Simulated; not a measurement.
# C3H2S at 14 levels of theory: results, times and hardware

C3H2S (SMILES C#CC=S) has 6 atoms, and is taken here as neutral and with spin multiplicity 1. A run at the CCSD(T)/def2-TZVPP level (163 basis functions) took 18 s, on 2 threads of an Arm Neoverse V2.

Neighbour distances: C–S 1.62 Å, C–C 1.20 to 1.41 Å, C–H 1.07 to 1.09 Å. Single points, computed with an electronic-structure code. Each one ran with 2 threads of an Arm Neoverse V2.

| Method | Basis | Energy (hartree) | Correlation energy (hartree) | HOMO–LUMO gap (eV) | Dipole (D) | Wall time | Notes |
| --- | --- | --- | --- | --- | --- | --- | --- |
| BLYP-D4 | def2-TZVPP (163 functions) | −513.64401 | – | 1.68 | – | 1.2 s |  |
| revPBE-D4 | def2-TZVPP (163 functions) | −513.58394 | – | 1.69 | – | 1.1 s |  |
| B97M-V | def2-TZVPP (163 functions) | −513.57028 | – | 2.12 | – | 4.6 s |  |
| r²SCAN-D4 | def2-TZVPP (163 functions) | −513.56928 | – | 1.96 | 2.30 | 2.6 s | also forces |
| HSE06-D4 | def2-TZVPP (163 functions) | −513.37123 | – | 2.99 | – | 1.6 s |  |
| PBE0-D4 | def2-TZVPP (163 functions) | −513.38500 | – | 3.77 | – | 1.6 s |  |
| r²SCANh-D4 | def2-TZVPP (163 functions) | −513.55927 | – | 2.75 | – | 2.8 s |  |
| PBE-QIDH | def2-TZVPP (163 functions) | −513.27183 | – | – | – | 2.9 s | 8 frozen orbitals |
| MP2 | def2-QZVPP (301 functions) | −512.93736 | −0.66798 | – | – | 9.0 s | 8 frozen orbitals |
| RPA@PBE | def2-TZVPP (163 functions) | −513.21754 | −1.00563 | – | – | 2.5 s | 8 frozen orbitals |
| CCSD(T) | def2-TZVPP (163 functions) | −512.93791 | −0.68432 | – | – | 18 s | 8 frozen orbitals |

With matching settings and hardware, PBE-QIDH/def2-TZVPP took about 2.4 times as long as BLYP-D4/def2-TZVPP, RPA@PBE/def2-TZVPP about 2.1 times and CCSD(T)/def2-TZVPP about 15 times. No ratio to BLYP-D4/def2-TZVPP is drawn for r²SCAN-D4/def2-TZVPP or MP2/def2-QZVPP, since the runs differ in settings.

Neighbour distances at the start: C–S 1.65 Å, C–C 1.23 to 1.41 Å, C–H 1.08 to 1.11 Å. Geometry optimisations, run with an electronic-structure code.

| Method | Basis | Energy (hartree) | Dipole (D) | Wall time | Hardware | Notes |
| --- | --- | --- | --- | --- | --- | --- |
| PBE-D4 | def2-SVP (70 functions) | −513.08708 | 2.13 | 5.2 s | 2 threads, AMD EPYC 7R43 (Zen 3) |  |
| r²SCAN-D4 | def2-TZVPP (163 functions) | −513.56939 | 2.34 | 18 s | 4 threads, Arm Neoverse V1 |  |
| B3LYP-D4 | def2-TZVPP (163 functions) | −513.69669 | 2.19 | 13 s | 4 threads, Arm Neoverse V1 |  |
| B2PLYP | def2-TZVPP (163 functions) | −513.44329 | – | 35 s | 4 threads, Intel Xeon Platinum 8488C (Sapphire Rapids) | 8 frozen orbitals |

No ratio to PBE-D4/def2-SVP is drawn for r²SCAN-D4/def2-TZVPP, B3LYP-D4/def2-TZVPP or B2PLYP/def2-TZVPP, since the runs differ in hardware and settings.

The CCSD(T)/def2-TZVPP run was launched with `dft run in.yaml --threads 2 --pin off --events-out ev --progress --plain --max-ram 4352MiB`.

Each time is the wall time of a single run on a shared host, where other jobs can slow it. The times of the program are those of a development build of December 2026. Unless noted, its times include a search for a lower state from other starts. The results hold for the settings shown, and need not be converged.
